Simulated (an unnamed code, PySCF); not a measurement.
C2H9B3: results and run times by method

C2H9B3 (SMILES BC(B)BC) has 14 atoms, and is taken here as neutral and with spin multiplicity 1. A run at the CCSD(T)/def2-SVP level (115 basis functions) finished in 14 s in the unnamed code, on 2 threads of an Arm Neoverse V1.

Neighbour distances: B–C 1.56 to 1.58 Å, C–H 1.10 to 1.11 Å, B–H 1.21 Å. Single points, run with the unnamed code. Hardware for each run: 2 threads of an Arm Neoverse V1.

Method   Basis                       Energy (hartree)  Correlation energy (hartree)  HOMO–LUMO gap (eV)  Dipole (D)  Wall time  Notes
PBE0     def2-SVPD (172 functions)   −155.81940        –                             7.31                1.10        6.0 s      also forces
MP2      def2-TZVPP (281 functions)  −155.71304        −0.65939                      –                   –           8.1 s      5 frozen orbitals
CCSD(T)  def2-SVP (115 functions)    −155.51969        −0.63101                      –                   –           14 s       5 frozen orbitals

No ratio to PBE0/def2-SVPD is drawn for MP2/def2-TZVPP or CCSD(T)/def2-SVP, since the runs differ in settings.

Another geometry was used too. Neighbour distances: B–C 1.56 to 1.58 Å, C–H 1.08 to 1.09 Å, B–H 1.17 to 1.18 Å. Single points with forces, computed with PySCF 2.14.0. Hardware for each run: 1 thread of an Intel Xeon at 2.5 GHz (Skylake/Cascade Lake).

Method  Basis                     Energy (hartree)  HOMO–LUMO gap (eV)  Dipole (D)
SVWN5   6-311G** (144 functions)  −154.51328        4.31                0.51
HF      def2-SVP (115 functions)  −154.88711        13.86               0.28
PBE0    def2-SVP (115 functions)  −155.80507        6.90                0.45

The CCSD(T)/def2-SVP run was launched with:
    dft run input.yaml --threads 2 --pin off --max-ram 4350MiB --events-out events.jsonl --progress --plain --runs-dir runs

Times are wall-clock times, each measured once on a host shared with other jobs, which makes it rough. The times of the unnamed code are those of a development build of December 2026. Unless noted, its times include a search for a lower state from other starts. Results belong to these settings; their convergence is not shown here.
